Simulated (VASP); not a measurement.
CaO at 2 levels of theory: results, times and hardware

The system is a periodic cell of composition CaO. A run at the r²SCAN level (2 atoms, 3×3×3 k mesh) finished in 3.7 min in VASP, with 1 MPI rank on an Intel Xeon Platinum 8259CL (Cascade Lake). Every run below took under five minutes.

Cell: 2 atoms, edges of 3.401 Å, angles of 60°, 13.91 Å³ per atom. Single points with forces, stress and populations, run with VASP 6.6.1. Settings: a 3×3×3 k mesh; noncollinear spin.

Method  Basis                   Gap (eV)  Pressure (GPa)  Largest force (eV/Å)  Wall time  Hardware
PBE     PAW (Ca_sv, O), 600 eV  4.10      2.1             0.076                 34 s       1 MPI rank, AMD EPYC (Zen 5)
r²SCAN  PAW (Ca_sv, O), 660 eV  4.67      0.0             0.092                 3.7 min    1 MPI rank, Intel Xeon Platinum 8259CL (Cascade Lake)

No ratio is drawn from the two times, since the runs differ in hardware and settings. The time of r²SCAN includes a first step with PBE, which took 37 s.

Each step of the r²SCAN run was launched with:
    mpirun -np 1 vasp_ncl > vasp.out

Times are wall-clock times, each measured once on a host shared with other jobs, which makes it rough. Gaps are read on the k mesh, which can miss the band edges. The 3×3×3 mesh is coarse, and a denser one would cost more. Results belong to these settings; their convergence is not shown here.
